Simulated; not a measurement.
# The cost of calculations on HfZr3Se8

The system is a crystal of composition HfZr3Se8. A run at the r²SCAN level (12 atoms, 6×6×6 k mesh) finished in 5.4 min, on 4 threads of an Intel Xeon Platinum 8375C (Ice Lake). Every run below took under ten minutes.

Cell: 12 atoms, space group P2/m, edges of 6.567, 7.584 and 6.918 Å, angles of 90°, 28.71 Å³ per atom. Single points with forces and stress, run with an electronic-structure code. Settings: no spin polarisation. Each one ran with 4 threads of an Intel Xeon Platinum 8375C (Ice Lake).

| Method | Basis | k mesh | Gap (eV) | Pressure (GPa) | Largest force (eV/Å) | Wall time | Notes |
| --- | --- | --- | --- | --- | --- | --- | --- |
| PBE | PAW, 420 eV | 4×2×4 | 0.40 | 0.2 | 0.019 | 13 s |  |
| r²SCAN | PAW, 500 eV | 6×6×6 | 0.74 | −0.7 | 0.168 | 5.4 min | also bands on a path, DOS, populations and fields on a grid |

No cost ratio is given, since the runs differ in settings.

The r²SCAN run was launched with `dft run input.yaml --threads 4 --pin off --max-ram 8192MiB --backend cpu --events-out ev --progress --plain --runs-dir out`.

Times are wall-clock times, each measured once on a shared host, where other jobs can slow it. The times of the program are those of a development build of December 2026. Gaps are read on the k mesh, which can miss the band edges. Results belong to these settings; their convergence is not shown here.
